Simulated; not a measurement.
# Mg5O4: results and run times by method

Mg5O4 has 9 atoms, and is taken here with a charge of +1 and with spin multiplicity 2. A run at the RPA@PBE/def2-TZVP level (284 basis functions) finished in 43 s, on 4 threads of an Arm Neoverse V1, building on an earlier run.

Neighbour distances: Mg–Mg 2.68 to 3.34 Å, Mg–O 1.87 to 2.19 Å, O–O 1.57 Å. Single points, computed with an electronic-structure code. Settings: unrestricted; no search from other starts. Each one ran with 4 threads of an Arm Neoverse V1.

| Method | Basis | Energy (hartree) | Correlation energy (hartree) | Wall time | Notes |
| --- | --- | --- | --- | --- | --- |
| LDA | def2-TZVP (284 functions) | −1294.60514 | – | 7.5 s | started from an earlier run |
| BLYP-D4 | def2-TZVP (284 functions) | −1301.45264 | – | 17 s | started from an earlier run |
| r²SCAN-D4 | def2-TZVP (284 functions) | −1301.15541 | – | 34 s | started from an earlier run |
| HF | STO-3G (65 functions) | −1280.97431 | – | 1.1 s |  |
| PBE0-D4 | def2-TZVP (284 functions) | −1300.56406 | – | 44 s | started from an earlier run |
| B2PLYP | def2-TZVP (284 functions) | −1300.90355 | – | 43 s | 9 frozen orbitals; started from an earlier run |
| MP2 | def2-TZVP (284 functions) | −1299.50151 | −1.89780 | 42 s | 9 frozen orbitals; started from an earlier run |
| RPA@PBE | def2-TZVP (284 functions) | −1300.39932 | −2.92455 | 43 s | 9 frozen orbitals; started from an earlier run |

No ratio to LDA/def2-TZVP is drawn for the higher levels, because of a start from an earlier run. ⟨S²⟩ of the unrestricted determinant reaches 1.96, against 0.75 for a pure spin state.

The RPA@PBE/def2-TZVP run was launched with `dft run in.yaml --threads 4 --pin off --events-out ev --progress --plain --max-ram 4787MiB`.

Each time is the wall time of a single run on a shared host, where other jobs can slow it. The times of the program are those of a development build of December 2026. Results belong to these settings; their convergence is not shown here.
